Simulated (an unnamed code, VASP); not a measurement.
# RbMgH3: results and run times by method

The system is a crystal of composition RbMgH3. A relaxation of cell and atoms at the r²SCAN+rVV10 level (10 atoms, 6×6×6 k mesh) took 51 min in VASP, with 1 MPI rank on an AMD EPYC (Zen 5).

Starting cell: 10 atoms, space group P6_3/mmc, edges of 5.991, 5.991 and 5.190 Å, angles of 90°, 90° and 120°, 16.13 Å³ per atom. Relaxation of cell and atoms, computed with VASP 6.6.1. Settings: plane waves to 660 eV with PAW (H, Mg, Rb_sv); a 6×6×6 k mesh; no spin polarisation. r²SCAN+rVV10 took 51 min with 1 MPI rank on an AMD EPYC (Zen 5). Result: relaxed volume 16.22 Å³/atom, gap 3.86 eV.

The time of r²SCAN+rVV10 includes a first relaxation with PBE, which took 6.2 min.

Starting cell: 10 atoms, space group P6_3/mmc, edges of 6.332, 6.332 and 5.640 Å, angles of 90°, 90° and 120°, 19.58 Å³ per atom. Relaxation of cell and atoms, run with the unnamed code. Further output: fields on a grid. Settings: plane waves to 420 eV with PAW; a 6×6×6 k mesh; no spin polarisation; PBEsol. Result: relaxed volume 16.13 Å³/atom, gap 3.06 eV.

Each step of the r²SCAN+rVV10 run was launched with `mpirun -np 1 vasp_std > vasp.out`.

Each time is the wall time of a single run on a shared host, where other jobs can slow it. The unnamed code was a development build of December 2026. Gaps are read on the k mesh, which can miss the band edges. The results hold for the settings shown, and need not be converged.
